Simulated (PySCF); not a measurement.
# What B97-2 and PBE0 cost for C2H3F3LiO

C2H3F3LiO has 10 atoms, and is taken here with a charge of +1 and with spin multiplicity 1. A run at the PBE0-D3(BJ)/def2-TZVP level (218 basis functions) took 9.2 s in PySCF, on 1 thread of an Arm Neoverse V1. Every run below took under a minute.

Neighbour distances include: C–F 1.30 to 1.40 Å, C–O 1.42 Å, C–C 1.52 Å, Li–F 1.90 Å. Single points, computed with PySCF 2.14.0 (with in-house routines). Settings: def2-TZVP (218 functions); density fitting. Each one ran with 1 thread of an Arm Neoverse V1.

| Method | Energy (hartree) | HOMO–LUMO gap (eV) | Wall time |
| --- | --- | --- | --- |
| B97-2 | −460.17536 | 9.19 | 9.2 s |
| M06 | −460.13345 | 8.25 | 20 s |
| PBE0-D3(BJ) | −459.84983 | 9.49 | 9.2 s |

No ratio to B97-2 is drawn for M06, since the runs differ in settings.

Times are wall-clock times, each measured once on a shared host, where other jobs can slow it. The results hold for the settings shown, and need not be converged.
